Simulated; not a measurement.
# MgBH3O at 6 levels of theory: results, times and hardware

MgBH3O has 6 atoms, and is taken here as neutral and with spin multiplicity 1. A run at the CCSD(T)/def2-TZVPP level (136 basis functions) took 17 s, on 2 threads of an Arm Neoverse V1. Every run below took under a minute.

Neighbour distances: B–O 1.20 Å, B–H 1.17 Å, H–H 0.75 Å. No bond of normal length joins BHO, Mg and H2, which come within 2.70 Å. Single points, run with an electronic-structure code. Settings: def2-TZVPP (136 functions). Hardware for each run: 2 threads of an Arm Neoverse V1.
- PBE-D4: 1.1 s; energy −301.74359 hartree
- r²SCAN-D4: 2.3 s; energy −301.90011 hartree
- B3LYP-D4: 1.3 s; energy −302.03528 hartree
- PBE0-D4: 1.2 s; energy −301.76306 hartree, HOMO–LUMO gap 4.37 eV
- ωB97M-V: 4.8 s; energy −301.94209 hartree
- CCSD(T) (3 frozen orbitals): 17 s; energy −301.53792 hartree, correlation energy −0.59131 hartree

With matching settings and hardware, r²SCAN-D4 took about 2.1 times as long as PBE-D4, ωB97M-V about 4.4 times and CCSD(T) about 15 times.

The CCSD(T) run was launched with `dft run in.yaml --threads 2 --pin off --events-out ev --progress --plain --max-ram 4352MiB`.

Times are wall-clock times, each measured once on a host shared with other jobs, which makes it rough. The program was a development build of December 2026, and later builds may differ in speed. Unless noted, its times include a search for a lower state from other starts. The results hold for the settings shown, and need not be converged.
